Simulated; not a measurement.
# CH6O2SSi: results and run times by method

CH6O2SSi has 11 atoms, and is taken here as neutral and with spin multiplicity 1. A run at the CCSD(T)/def2-TZVPP level (261 basis functions) finished in 23 s, on 8 threads of an Intel Xeon 6975P-C (Granite Rapids). Every run below took under a minute.

Neighbour distances include: C–S 1.76 Å, Si–C 1.93 Å, C–O 1.21 Å, S–H 1.36 Å. No bond of normal length joins CH4OSSi and H2O, which come within 1.91 Å. The geometry need not be a minimum. Single points, computed with an electronic-structure code. Each run used 8 threads of an Intel Xeon 6975P-C (Granite Rapids).

| Method | Basis | Energy (hartree) | Correlation energy (hartree) | HOMO–LUMO gap (eV) | Wall time | Notes |
| --- | --- | --- | --- | --- | --- | --- |
| BLYP-D4 | def2-TZVPP (261 functions) | −879.92569 | – | – | 0.70 s |  |
| PBE-D4 | def2-TZVPP (261 functions) | −879.42859 | – | – | 0.75 s |  |
| B97M-V | def2-TZVPP (261 functions) | −879.72569 | – | – | 1.9 s |  |
| r²SCAN-D4 | def2-TZVPP (261 functions) | −879.80080 | – | – | 1.1 s |  |
| HF | STO-3G (39 functions) | −867.29799 | – | – | 0.10 s |  |
| B3LYP-D4 | def2-TZVPP (261 functions) | −880.00889 | – | – | 0.95 s |  |
| PBE0-D4 | def2-TZVPP (261 functions) | −879.48350 | – | 5.90 | 1.1 s |  |
| ωB97M-V | def2-TZVPP (261 functions) | −879.83342 | – | – | 2.2 s |  |
| PBE-QIDH | def2-TZVPP (261 functions) | −879.27653 | – | – | 1.8 s | 13 frozen orbitals |
| MP2 | def2-QZVPP (491 functions) | −878.70664 | −1.03444 | – | 7.5 s | 13 frozen orbitals |
| RPA@PBE | def2-TZVPP (261 functions) | −879.13981 | −1.57189 | – | 1.9 s | 13 frozen orbitals |
| CCSD(T) | def2-TZVPP (261 functions) | −878.68716 | −1.04413 | – | 23 s | 13 frozen orbitals |

With matching settings and hardware, PBE-QIDH/def2-TZVPP took about as long as B97M-V/def2-TZVPP, RPA@PBE/def2-TZVPP about as long and CCSD(T)/def2-TZVPP about 12 times as long. No ratio to B97M-V/def2-TZVPP is drawn for B3LYP-D4/def2-TZVPP or MP2/def2-QZVPP, because of different settings or a very short run.

The CCSD(T)/def2-TZVPP run was launched with `dft run in.yaml --threads 8 --pin off --events-out ev --progress --plain --max-ram 19148MiB`.

Each time is the wall time of a single run on a host shared with other jobs, which makes it rough. The program was a development build of December 2026, and later builds may differ in speed. Unless noted, its times include a search for a lower state from other starts. The results hold for the settings shown, and need not be converged.
